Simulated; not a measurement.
# The cost of calculations on La15AsO24

The system is a supercell of composition La15AsO24. A run at the HSE06 level (40 atoms, 1×1×1 shifted k mesh) finished in 55 s, on 8 threads of an Intel Xeon 6975P-C (Granite Rapids), building on an earlier run. Every run below took under a minute.

Cell: 40 atoms, edges of 7.881, 7.881 and 12.376 Å, angles of 90°, 90° and 120°, 16.64 Å³ per atom. Single points with forces, run with an electronic-structure code. Settings: a 1×1×1 shifted k mesh; no spin polarisation. Hardware for each run: 8 threads of an Intel Xeon 6975P-C (Granite Rapids).
- LDA (plane waves to 420 eV with PAW (an earlier set)): 4.1 s; gap 3.54 eV, largest force 0.552 eV/Å
- PBE (plane waves to 550 eV with PAW (an earlier set)): 5.1 s; gap 3.64 eV, largest force 0.022 eV/Å
- r²SCAN (plane waves to 500 eV with PAW (an earlier set)): 6.0 s; gap 4.00 eV, largest force 0.657 eV/Å
- HSE06 (plane waves to 420 eV with PAW (an earlier set); started from an earlier run; also populations and analysis of states): 55 s; gap 4.96 eV, largest force 0.942 eV/Å

No ratio to PBE is drawn for r²SCAN or HSE06, since the runs differ in settings. From LDA to HSE06 the gap goes from 3.54 to 4.96 eV.

The HSE06 run was launched with `dft run input.yaml --threads 8 --pin off --max-ram 19783MiB --backend cpu --events-out ev --progress --plain --runs-dir out`.

Each time is the wall time of a single run on a host shared with other jobs, which makes it rough. The program was a development build of December 2026, and later builds may differ in speed. Gaps lie between the cell's highest filled and lowest empty level on the k mesh. The 1×1×1 mesh is coarse, and a denser one would cost more. The results hold for the settings shown, and need not be converged.
